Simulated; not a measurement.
# How long does CCSD(T) take for CH5OSi?

CH5OSi has 8 atoms, and is taken here with a charge of −1 and with spin multiplicity 1. A run at the CCSD(T)/def2-TZVPPD level (210 basis functions) took 53 s, on 2 threads of an Intel Xeon Platinum 8259CL (Cascade Lake). Every run below took under a minute.

Neighbour distances include: Si–C 1.78 Å, C–O 1.45 Å, Si–H 1.51 to 1.55 Å, O–H 0.96 Å. Single points, computed with an electronic-structure code. Settings: def2-TZVPPD (210 functions). Each one ran with 2 threads of an Intel Xeon Platinum 8259CL (Cascade Lake).

| Method | Energy (hartree) | Correlation energy (hartree) | HOMO–LUMO gap (eV) | Wall time | Notes |
| --- | --- | --- | --- | --- | --- |
| PBE-D4 | −405.54977 | – | – | 2.2 s |  |
| r²SCAN-D4 | −405.73961 | – | – | 4.1 s |  |
| B3LYP-D4 | −405.87029 | – | – | 3.8 s |  |
| PBE0-D4 | −405.57905 | – | 3.14 | 3.6 s |  |
| ωB97M-V | −405.75635 | – | – | 10 s |  |
| CCSD(T) | −405.16678 | −0.62478 | – | 53 s | 7 frozen orbitals |

On like hardware and at like settings, r²SCAN-D4 took about 1.9 times as long as PBE-D4, ωB97M-V about 4.6 times and CCSD(T) about 25 times. The highest filled level lies above zero in at least one run, where the extra charge is then held only by the finite basis.

The CCSD(T) run was launched with `dft run in.yaml --threads 2 --pin off --events-out ev --progress --plain --max-ram 4352MiB`.

Times are wall-clock times, each measured once on a host shared with other jobs, which makes it rough. The times of the program are those of a development build of December 2026. Unless noted, its times include a search for a lower state from other starts. Results belong to these settings; their convergence is not shown here.
